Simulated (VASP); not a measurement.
# The cost of calculations on C15

The system is a supercell of composition C15. A run at the r²SCAN level (15 atoms, 6×6×6 k mesh) took 8.4 min in VASP, with 1 MPI rank on an AMD EPYC (Zen 5).

Starting cell: 15 atoms, edges of 5.051 Å, angles of 60°, 6.07 Å³ per atom. Relaxation of the atoms, run with VASP 6.6.1. Settings: plane waves to 520 eV with PAW (C); a 4×4×4 k mesh; no spin polarisation. PBE took 14 min with 1 MPI rank on an AMD EPYC 7R43 (Zen 3). Result: no gap.

Another structure of this composition: 15 atoms, edges of 5.061 Å, angles of 60°, 6.11 Å³ per atom. Single point with forces, stress and populations, run with VASP 6.6.1. Settings: plane waves to 580 eV with PAW (C); a 6×6×6 k mesh; spin-polarised. r²SCAN took 8.4 min with 1 MPI rank on an AMD EPYC (Zen 5). Result: no gap, pressure −4.6 GPa, largest force 0.572 eV/Å.

The forces show that the atoms are well away from equilibrium. The time of r²SCAN includes a first step with PBE, which took 2.3 min.

Each step of the r²SCAN run was launched with `mpirun -np 1 vasp_std > vasp.out`.

Times are wall-clock times, each measured once on a shared host, where other jobs can slow it. Results belong to these settings; their convergence is not shown here.
